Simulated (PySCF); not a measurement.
C6H5F3O: results and run times by method

C6H5F3O (SMILES C=CC1(OC(F)(F)F)C=C1) has 15 atoms, and is taken here as neutral and with spin multiplicity 1. An NMR calculation at the PBE0/pcSseg-1 level (195 basis functions) needed 76 s in PySCF, on 1 thread of an AMD EPYC.

Neighbour distances: C–F 1.34 to 1.35 Å, C–O 1.30 to 1.47 Å, C–C 1.30 to 1.50 Å, C–H 1.06 to 1.08 Å. NMR calculation, computed with PySCF 2.14.0 (with in-house routines). Settings: pcSseg-1 (195 functions); density fitting. PBE0 took 76 s on 1 thread of an AMD EPYC. Result: mean C shielding 66.0 ppm, mean H shielding 25.15 ppm, HOMO–LUMO gap 6.53 eV.

Another geometry was used too. Neighbour distances: C–F 1.33 to 1.35 Å, C–O 1.31 to 1.46 Å, C–C 1.30 to 1.50 Å, C–H 1.06 to 1.08 Å. NMR calculation with field gradients, run with PySCF 2.14.0 (with in-house routines). Settings: ANO-RCC-VDZP (165 functions); density fitting. X3LYP took 50 s on 1 thread of an Arm Neoverse V1. Result: mean C shielding 69.4 ppm, mean H shielding 25.16 ppm, HOMO–LUMO gap 6.43 eV.

Each time is the wall time of a single run on a host shared with other jobs, which makes it rough. The results hold for the settings shown, and need not be converged.
